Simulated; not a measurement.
AlSi11HO24 at 3 levels of theory: results, times and hardware

The system is a supercell of composition AlSi11HO24 with a charge of −1 per cell. A run at the HSE06 level (37 atoms, 1×1×1 shifted k mesh) took 49 s, on 8 threads of an Arm Neoverse V2, building on an earlier run. Every run below took under a minute.

Cell: 37 atoms, edges of 7.454, 7.454 and 10.042 Å, angles of 70.3°, 70.3° and 71.4°, 13.00 Å³ per atom. Single points with forces, run with an electronic-structure code. Settings: a 1×1×1 shifted k mesh; spin-polarised; total moment held. Each one ran with 8 threads of an Arm Neoverse V2.

Method  Basis                         Gap (eV)  Largest force (eV/Å)  Net moment (μB)  Wall time  Notes
PBE     PAW (an earlier set), 550 eV  3.24      0.013                 1.00             6.0 s
r²SCAN  PAW (an earlier set), 500 eV  3.95      0.336                 1.00             10 s
HSE06   PAW (an earlier set), 420 eV  5.09      0.432                 1.00             49 s       started from an earlier run; also populations, field gradients and analysis of states

No ratio to PBE is drawn for r²SCAN or HSE06, since the runs differ in settings.

The HSE06 run was launched with:
    dft run input.yaml --threads 8 --pin off --max-ram 19783MiB --backend cpu --events-out ev --progress --plain --runs-dir out

Times are wall-clock times, each measured once on a shared host, where other jobs can slow it. The program was a development build of December 2026, and later builds may differ in speed. With spin, its times can include a search for a lower state. Gaps lie between the cell's highest filled and lowest empty level on the k mesh. The 1×1×1 mesh is coarse, and a denser one would cost more. The results hold for the settings shown, and need not be converged.
